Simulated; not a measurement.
# What PBE and CCSD(T) cost for SnH2I

SnH2I has 4 atoms, and is taken here with a charge of +1 and with spin multiplicity 1. A run at the CCSD(T)/def2-TZVPP level (128 basis functions) needed 7.5 s, on 2 threads of an AMD EPYC 7B13 (Zen 3). Every run below took under ten seconds.

Neighbour distances: Sn–I 2.56 Å, Sn–H 1.69 Å. Single points, computed with an electronic-structure code. Settings: def2-TZVPP (128 functions); core potential. Each run used 2 threads of an AMD EPYC 7B13 (Zen 3).

| Method | Energy (hartree) | Correlation energy (hartree) | HOMO–LUMO gap (eV) | Wall time | Notes |
| --- | --- | --- | --- | --- | --- |
| PBE-D4 | −512.92180 | – | – | 1.0 s |  |
| r²SCAN-D4 | −513.13099 | – | – | 2.1 s |  |
| B3LYP-D4 | −513.11082 | – | – | 1.5 s |  |
| PBE0-D4 | −512.95616 | – | 4.38 | 1.4 s |  |
| ωB97M-V | −512.86105 | – | – | 4.1 s |  |
| CCSD(T) | −511.71989 | −0.79016 | – | 7.5 s | 8 frozen orbitals |

On like hardware and at like settings, r²SCAN-D4 took about 2.1 times as long as PBE-D4, ωB97M-V about 4.1 times and CCSD(T) about 7.5 times.

The CCSD(T) run was launched with `dft run in.yaml --threads 2 --pin off --events-out ev --progress --plain --max-ram 4352MiB`.

Each time is the wall time of a single run on a shared host, where other jobs can slow it. The program was a development build of December 2026, and later builds may differ in speed. Unless noted, its times include a search for a lower state from other starts. Results belong to these settings; their convergence is not shown here.
